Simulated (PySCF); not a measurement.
# What PBE0 and B3LYP cost for C4H6FGePS

C4H6FGePS (SMILES Fc1ccs[c]1[GeH2][PH2]) has 14 atoms, and is taken here as neutral and with spin multiplicity 1. A TDDFT calculation at the B3LYP/def2-SVPD level (240 basis functions) finished in 1.9 min in PySCF, on 1 thread of an Intel Xeon at 2.5 GHz. Every run below took under five minutes.

Neighbour distances include: Ge–P 2.32 Å, Ge–C 1.94 Å, C–S 1.72 Å, C–F 1.33 Å. TDDFT calculation with polarisability, computed with PySCF 2.14.0 (with in-house routines). Settings: def2-SVPD (240 functions); density fitting; continuum solvent, tetrahydrofuran. B3LYP (6 singlets) took 1.9 min on 1 thread of an Intel Xeon at 2.5 GHz. Result: lowest singlet excitation 5.12 eV, HOMO–LUMO gap 5.57 eV.

The geometry is the same as above. NMR calculation, computed with PySCF 2.14.0 (with in-house routines). Settings: pcSseg-1 (204 functions); density fitting; continuum solvent, tetrahydrofuran. PBE0 took 77 s on 1 thread of an Intel Xeon at 2.5 GHz. Result: mean C shielding 46.1 ppm, mean H shielding 26.48 ppm, HOMO–LUMO gap 5.99 eV.

Times are wall-clock times, each measured once on a host shared with other jobs, which makes it rough. Results belong to these settings; their convergence is not shown here.
